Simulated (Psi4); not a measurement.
# Timings for CBrCl: HF, MP3 and more

CBrCl (SMILES Cl[C]Br) has 3 atoms, and is taken here as neutral and with spin multiplicity 1. A run at the MP3/cc-pVTZ level (107 basis functions) needed 78 s in Psi4, on 1 thread of an Intel Xeon Platinum 8375C (Ice Lake). Every run below took under ten minutes.

Neighbour distances: C–Br 1.82 Å, C–Cl 1.65 Å. Single points, computed with Psi4 1.11.
- HF (3-21G, 44 functions): 2.2 s on 1 thread of an Intel Xeon 6975P-C (Granite Rapids); energy −3054.82479 hartree, HOMO–LUMO gap 10.49 eV, dipole 1.81 D
- B3LYP (cc-pVTZ, 107 functions; also forces): 1.9 min on 1 thread of an Intel Xeon 6975P-C (Granite Rapids); energy −3072.45222 hartree, HOMO–LUMO gap 2.73 eV, dipole 1.27 D
- HSE06 (cc-pVTZ, 107 functions; also forces): 5.2 min on 1 thread of an Intel Xeon 6975P-C (Granite Rapids); energy −3071.91750 hartree, HOMO–LUMO gap 2.34 eV, dipole 1.27 D
- PBE0 (cc-pVTZ, 107 functions): 29 s on 1 thread of an Intel Xeon 6975P-C (Granite Rapids); energy −3071.91362 hartree, HOMO–LUMO gap 3.12 eV, dipole 1.27 D
- DSD-PBEP86 (cc-pVTZ, 107 functions; 15 frozen orbitals; density fitting for correlation): 49 s on 1 thread of an Intel Xeon Platinum 8375C (Ice Lake); energy −3071.15334 hartree
- MP3 (cc-pVTZ, 107 functions; 15 frozen orbitals): 78 s on 1 thread of an Intel Xeon Platinum 8375C (Ice Lake); energy −3070.30583 hartree, correlation energy −0.57712 hartree

No ratio to HF/3-21G is drawn for the higher levels, since the runs differ in hardware or settings.

The MP3/cc-pVTZ run was launched with `psi4 --qcschema input.json -n 1 --memory 1600MB`.

Times are wall-clock times, each measured once on a host shared with other jobs, which makes it rough. The results hold for the settings shown, and need not be converged.
